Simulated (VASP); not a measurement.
# Timings for Si: PBE and HSE06

The system is a periodic cell of composition Si. A run at the HSE06 level (36 atoms, 1×1×1 k mesh) finished in 5.4 min in VASP, with 1 MPI rank on an Intel Xeon Platinum 8488C (Sapphire Rapids).

Cell: 36 atoms, space group P1, edges of 11.548, 11.548 and 7.699 Å, angles of 60°, 20.16 Å³ per atom. Single points with forces and stress, run with VASP 6.6.1. Settings: a 1×1×1 k mesh; no spin polarisation.
- PBE (plane waves to 500 eV with PAW (Si)): 1.8 min with 1 MPI rank on an AMD EPYC 7R43 (Zen 3); pressure 3.4 GPa, largest force 2.352 eV/Å
- HSE06 (plane waves to 400 eV with PAW (Si); PRECFOCK = Fast): 5.4 min with 1 MPI rank on an Intel Xeon Platinum 8488C (Sapphire Rapids); gap 1.27 eV, pressure 1.4 GPa, largest force 2.495 eV/Å

No cost ratio is given, since the runs differ in hardware and settings. The forces show that the atoms are well away from equilibrium. The time of HSE06 includes a first step with PBE, which took 97 s.

Each step of the HSE06 run was launched with `mpirun -np 1 vasp_gam > vasp.out`.

Times are wall-clock times, each measured once on a shared host, where other jobs can slow it. Gaps are read on the k mesh, which can miss the band edges. The 1×1×1 mesh is coarse, and a denser one would cost more. Results belong to these settings; their convergence is not shown here.
